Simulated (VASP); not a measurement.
# Timings for Al4P4Cl2: PBE and r²SCAN

The system is a slab of composition Al4P4Cl2. A run at the r²SCAN-D3(BJ) level (10 atoms, 6×6×1 k mesh) took 32 min in VASP, with 1 MPI rank on an AMD EPYC (Zen 5).

Cell: 10 atoms, edges of 7.853, 7.853 and 18.009 Å, angles of 90°, 90° and 120°. Single points with forces and stress, computed with VASP 6.6.1. Settings: a 6×6×1 k mesh; no spin polarisation.
- PBE-D3(BJ) (plane waves to 400 eV with PAW (Al, Cl, P)): 8.8 min with 1 MPI rank on an Intel Xeon (Emerald Rapids); gap 0.59 eV, largest force 9.687 eV/Å
- r²SCAN-D3(BJ) (plane waves to 440 eV with PAW (Al, Cl, P)): 32 min with 1 MPI rank on an AMD EPYC (Zen 5); gap 0.92 eV, largest force 9.924 eV/Å

No ratio is drawn from the two times, since the runs differ in hardware and settings. The forces show that the atoms are well away from equilibrium. The time of r²SCAN-D3(BJ) includes a first step with PBE, which took 8.7 min.

Each step of the r²SCAN-D3(BJ) run was launched with `mpirun -np 1 vasp_std > vasp.out`.

Times are wall-clock times, each measured once on a shared host, where other jobs can slow it. Gaps lie between the cell's highest filled and lowest empty level on the k mesh. Results belong to these settings; their convergence is not shown here.
